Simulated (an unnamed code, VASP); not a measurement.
# VGaN2: results and run times by method

The system is a crystal of composition VGaN2. A relaxation of cell and atoms at the r²SCAN level (4 atoms, 18×18×8 k mesh) needed 8.5 min in the unnamed code, on 1 thread of an Intel Xeon Platinum 8375C (Ice Lake).

Starting cell: 4 atoms, space group P3m1, edges of 3.215, 3.215 and 5.195 Å, angles of 90°, 90° and 120°, 11.62 Å³ per atom. Relaxation of cell and atoms, computed with the unnamed code. Further output: populations. Settings: plane waves to 500 eV with PAW; an 18×18×8 k mesh; spin-polarised. r²SCAN took 8.5 min on 1 thread of an Intel Xeon Platinum 8375C (Ice Lake). Result: relaxed volume 11.61 Å³/atom, no gap, net moment 2.00 μB.

Starting cell: 4 atoms, space group P3m1, edges of 3.063, 3.063 and 5.327 Å, angles of 90°, 90° and 120°, 10.82 Å³ per atom. Relaxation of cell and atoms, run with VASP 6.6.1. Settings: plane waves to 600 eV with PAW (Ga_d, N, V_sv); an 18×18×8 k mesh; no spin polarisation; LDA. Result: relaxed volume 10.85 Å³/atom, no gap.

A busy host probably lengthened the run of LDA.

The r²SCAN run was launched with `dft run input.yaml --threads 1 --pin off --max-ram 2560MiB --backend cpu --events-out ev --progress --plain --runs-dir out`.

Each time is the wall time of a single run on a host shared with other jobs, which makes it rough. The unnamed code was a development build of December 2026, and later builds may differ in speed. With spin, its times can include a search for a lower state. Some runs may not have reached the lowest state. Results belong to these settings; their convergence is not shown here.
